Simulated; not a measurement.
# Timings for CH6FSi2: HF and r²SCAN

CH6FSi2 (SMILES F[SiH-]C[SiH3]) has 10 atoms, and is taken here with a charge of −1 and with spin multiplicity 1. A run at the r²SCAN-D4/def2-SVPD level (139 basis functions) finished in 2.6 s, on 2 threads of an Arm Neoverse V2. Every run below took under ten seconds.

Neighbour distances: Si–F 1.71 Å, Si–C 1.87 to 1.96 Å, Si–H 1.47 to 1.51 Å, C–H 1.10 Å. Single points, run with an electronic-structure code. Hardware for each run: 2 threads of an Arm Neoverse V2.

| Method | Basis | Energy (hartree) | Wall time | Notes |
| --- | --- | --- | --- | --- |
| r²SCAN-D4 | def2-SVPD (139 functions) | −720.20494 | 2.6 s | no search from other starts |
| HF | STO-3G (34 functions) | −709.97820 | 0.12 s |  |

No cost ratio is given, since the runs differ in settings.

The r²SCAN-D4/def2-SVPD run was launched with `dft run input.yaml --threads 2 --pin off --max-ram 4350MiB --events-out events.jsonl --progress --plain --runs-dir runs`.

Times are wall-clock times, each measured once on a shared host, where other jobs can slow it. The program was a development build of December 2026, and later builds may differ in speed. Unless noted, its times include a search for a lower state from other starts. Results belong to these settings; their convergence is not shown here.
